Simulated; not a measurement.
# How long does CCSD(T) take for C2H5AlLi?

C2H5AlLi (SMILES [CH3][Al]1[Li][CH2]1) has 9 atoms, and is taken here as neutral and with spin multiplicity 2. A run at the CCSD(T)/def2-SVP level (80 basis functions) took 8.1 s, on 2 threads of an Intel Xeon at 2.7 GHz. Every run below took under ten seconds.

Neighbour distances: Al–C 1.89 to 1.99 Å, Li–Al 2.80 Å, Li–C 2.00 Å, C–H 1.11 to 1.12 Å. Single points, computed with an electronic-structure code. Settings: unrestricted. Hardware for each run: 2 threads of an Intel Xeon at 2.7 GHz.
- PBE0 (def2-TZVPD, 179 functions; also forces): 6.9 s; energy −328.92163 hartree, dipole 4.64 D
- MP2 (def2-TZVPP, 193 functions; 7 frozen orbitals): 9.6 s; energy −328.46434 hartree, correlation energy −0.46722 hartree
- CCSD(T) (def2-SVP, 80 functions; 7 frozen orbitals): 8.1 s; energy −328.22418 hartree, correlation energy −0.40647 hartree

No ratio to PBE0/def2-TZVPD is drawn for MP2/def2-TZVPP or CCSD(T)/def2-SVP, since the runs differ in settings.

Another geometry was used too. Neighbour distances: Al–C 1.95 to 2.06 Å, Li–Al 2.62 Å, Li–C 2.02 Å, C–H 1.10 Å. Single point, computed with an electronic-structure code. Settings: def2-SVP (80 functions); unrestricted; no search from other starts. r²SCAN-D4 took 2.3 s on 2 threads of an Intel Xeon at 2.7 GHz. Result: energy −328.88087 hartree.

The CCSD(T)/def2-SVP run was launched with `dft run input.yaml --threads 2 --pin off --max-ram 4350MiB --events-out events.jsonl --progress --plain --runs-dir runs`.

Times are wall-clock times, each measured once on a host shared with other jobs, which makes it rough. The program was a development build of December 2026, and later builds may differ in speed. Unless noted, its times include a search for a lower state from other starts. The results hold for the settings shown, and need not be converged.
